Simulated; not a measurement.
InSiNH4ClF at 3 levels of theory: results, times and hardware

InSiNH4ClF has 9 atoms, and is taken here as neutral and with spin multiplicity 1. A run at the CCSD(T)/def2-SVP level (110 basis functions) took 21 s, on 2 threads of an Intel Xeon Platinum 8375C (Ice Lake). Every run below took under a minute.

Neighbour distances include: In–Si 2.85 Å, In–N 2.65 Å, Si–Cl 2.18 Å, Si–F 1.65 Å. Single points, run with an electronic-structure code. Settings: core potential. Each run used 2 threads of an Intel Xeon Platinum 8375C (Ice Lake).

Method   Basis                       Energy (hartree)  Correlation energy (hartree)  HOMO–LUMO gap (eV)  Dipole (D)  Wall time  Notes
PBE0     def2-TZVPD (258 functions)  −1096.63044       –                             3.74                5.61        12 s       also forces
MP2      def2-TZVPP (252 functions)  −1095.15430       −1.06423                      –                   –           14 s       16 frozen orbitals
CCSD(T)  def2-SVP (110 functions)    −1094.35932       −0.73432                      –                   –           21 s       16 frozen orbitals

No ratio to PBE0/def2-TZVPD is drawn for MP2/def2-TZVPP or CCSD(T)/def2-SVP, since the runs differ in settings.

The CCSD(T)/def2-SVP run was launched with:
    dft run input.yaml --threads 2 --pin off --max-ram 4350MiB --events-out events.jsonl --progress --plain --runs-dir runs

Each time is the wall time of a single run on a shared host, where other jobs can slow it. The program was a development build of December 2026, and later builds may differ in speed. Unless noted, its times include a search for a lower state from other starts. The results hold for the settings shown, and need not be converged.
